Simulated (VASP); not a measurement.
# The cost of calculations on Mg2GeBi2

The system is a crystal of composition Mg2GeBi2. A run at the r²SCAN level (5 atoms, 9×9×5 k mesh) needed 16 min in VASP, with 1 MPI rank on an Intel Xeon.

Cell: 5 atoms, space group P-3m1, edges of 4.611, 4.611 and 7.468 Å, angles of 90°, 90° and 120°, 27.50 Å³ per atom. Single points with forces and stress, run with VASP 6.6.1. Settings: plane waves to 520 eV with PAW (Bi_d, Ge_d, Mg); no spin polarisation.

| Method | k mesh | Gap (eV) | Pressure (GPa) | Largest force (eV/Å) | Wall time | Hardware | Notes |
| --- | --- | --- | --- | --- | --- | --- | --- |
| PBEsol | 8×8×4 | 0.35 | 1.0 | 1.039 | 2.7 min | 1 MPI rank, Intel Xeon Platinum 8488C (Sapphire Rapids) | also fields on a grid |
| r²SCAN | 9×9×5 | 0.73 | 1.9 | 0.887 | 16 min | 1 MPI rank, Intel Xeon |  |

No cost ratio is given, since the runs differ in hardware and settings. The forces show that the atoms are well away from equilibrium. The time of r²SCAN includes a first step with PBE, which took 4.3 min.

Each step of the r²SCAN run was launched with `mpirun -np 1 vasp_std > vasp.out`.

Times are wall-clock times, each measured once on a host shared with other jobs, which makes it rough. Gaps are read on the k mesh, which can miss the band edges. The results hold for the settings shown, and need not be converged.
